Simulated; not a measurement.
How long does CCSD(T) take for CH2FSiZn?

CH2FSiZn (SMILES F[Si+]1[CH2][Zn]1) has 6 atoms, and is taken here with a charge of +1 and with spin multiplicity 1. A run at the CCSD(T)/def2-TZVP level (159 basis functions) needed 55 s, on 2 threads of an Arm Neoverse V2. Every run below took under a minute.

Neighbour distances include: Zn–Si 2.47 Å, Zn–C 2.08 Å, Si–F 1.61 Å, Si–C 1.86 Å. Single points, computed with an electronic-structure code. Hardware for each run: 2 threads of an Arm Neoverse V2.

Method   Basis                       Energy (hartree)  Correlation energy (hartree)  HOMO–LUMO gap (eV)  Wall time  Notes
PBE0     def2-TZVPD (189 functions)  −2207.30597       –                             3.27                5.1 s      also forces
CCSD(T)  def2-TZVP (159 functions)   −2206.14099       −1.13969                      –                   55 s       12 frozen orbitals

No ratio is drawn from the two times, since the runs differ in settings.

The CCSD(T)/def2-TZVP run was launched with:
    dft run input.yaml --threads 2 --pin off --max-ram 4350MiB --events-out events.jsonl --progress --plain --runs-dir runs

Times are wall-clock times, each measured once on a shared host, where other jobs can slow it. The times of the program are those of a development build of December 2026. Unless noted, its times include a search for a lower state from other starts. The results hold for the settings shown, and need not be converged.
